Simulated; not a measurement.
# Timings for C2H6KSi: HF and r²SCAN

C2H6KSi (SMILES [SiH2][K]1[CH2][CH2]1) has 10 atoms, and is taken here as neutral and with spin multiplicity 2. A run at the r²SCAN-D4/def2-SVP level (100 basis functions) finished in 4.8 s, on 2 threads of an Arm Neoverse V1. Every run below took under ten seconds.

Neighbour distances include: K–Si 3.11 Å, K–C 3.20 Å, C–C 1.34 Å, Si–H 1.47 Å. Single points, computed with an electronic-structure code. Settings: unrestricted. Each run used 2 threads of an Arm Neoverse V1.
- r²SCAN-D4 (def2-SVP, 100 functions; no search from other starts): 4.8 s; energy −968.81041 hartree
- HF (STO-3G, 38 functions): 0.62 s; energy −956.85057 hartree

No ratio is drawn from the two times, since the runs differ in settings. ⟨S²⟩ of the unrestricted determinant reaches 1.10, against 0.75 for a pure spin state.

The r²SCAN-D4/def2-SVP run was launched with `dft run input.yaml --threads 2 --pin off --max-ram 4350MiB --events-out events.jsonl --progress --plain --runs-dir runs`.

Times are wall-clock times, each measured once on a shared host, where other jobs can slow it. The program was a development build of December 2026, and later builds may differ in speed. Unless noted, its times include a search for a lower state from other starts. Results belong to these settings; their convergence is not shown here.
